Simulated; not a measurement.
# Timings for Al30Bi2N32: PBEsol and r²SCAN

The system is a supercell of composition Al30Bi2N32. A run at the r²SCAN level (64 atoms, 1×1×1 shifted k mesh) took 17 s, on 8 threads of an Intel Xeon Platinum 8375C (Ice Lake).

Starting cell: 64 atoms, edges of 8.755 Å, angles of 90°, 10.49 Å³ per atom. Relaxation of the atoms, computed with an electronic-structure code. Further output: populations. Settings: plane waves to 420 eV with PAW; a 1×1×1 shifted k mesh; no spin polarisation; symmetry off. PBEsol took 35 s on 8 threads of an Intel Xeon Platinum 8175M (Skylake). Result: gap 1.35 eV.

Cell: 64 atoms, edges of 8.755 Å, angles of 90°, 10.49 Å³ per atom. Its atoms' positions may differ from those above. Single point with forces, populations, fields on a grid and analysis of states, run with an electronic-structure code. Settings: plane waves to 500 eV with PAW; a 1×1×1 shifted k mesh; no spin polarisation; symmetry off. r²SCAN took 17 s on 8 threads of an Intel Xeon Platinum 8375C (Ice Lake). Result: gap 1.70 eV, largest force 0.094 eV/Å.

The r²SCAN run was launched with `dft run in.yaml --threads 8 --pin off --max-ram 13300MiB --runs-dir r --events-out ev --progress --plain`.

Times are wall-clock times, each measured once on a shared host, where other jobs can slow it. The program was a development build of December 2026, and later builds may differ in speed. Gaps lie between the cell's highest filled and lowest empty level on the k mesh. The 1×1×1 mesh is coarse, and a denser one would cost more. Results belong to these settings; their convergence is not shown here.
